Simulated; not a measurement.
# Ni16Si16O: results and run times by method

The system is a supercell of composition Ni16Si16O. A run at the r²SCAN level (33 atoms, 3×2×3 k mesh) finished in 17 s, on one NVIDIA H100 GPU and 2 threads of an AMD EPYC 7R13 (Zen 3). Every run below took under a minute.

Cell: 33 atoms, edges of 8.324 Å, angles of 103.8°, 131.8° and 95.5°, 11.85 Å³ per atom. Single points with forces, computed with an electronic-structure code. Settings: a 3×2×3 k mesh; no spin polarisation. Each run used one NVIDIA H100 GPU and 2 threads of an AMD EPYC 7R13 (Zen 3).

| Method | Basis | Gap (eV) | Largest force (eV/Å) | Wall time |
| --- | --- | --- | --- | --- |
| LDA | PAW (an earlier set), 420 eV | none | 0.224 | 20 s |
| PBEsol | PAW (an earlier set), 420 eV | none | 0.087 | 18 s |
| r²SCAN | PAW (an earlier set), 500 eV | none | 0.320 | 17 s |

No ratio to LDA is drawn for r²SCAN, since the runs differ in settings.

Each time is the wall time of a single run on a shared host, where other jobs can slow it. Other jobs may have used the GPU too. The times of the program are those of a development build of December 2026. Results belong to these settings; their convergence is not shown here.
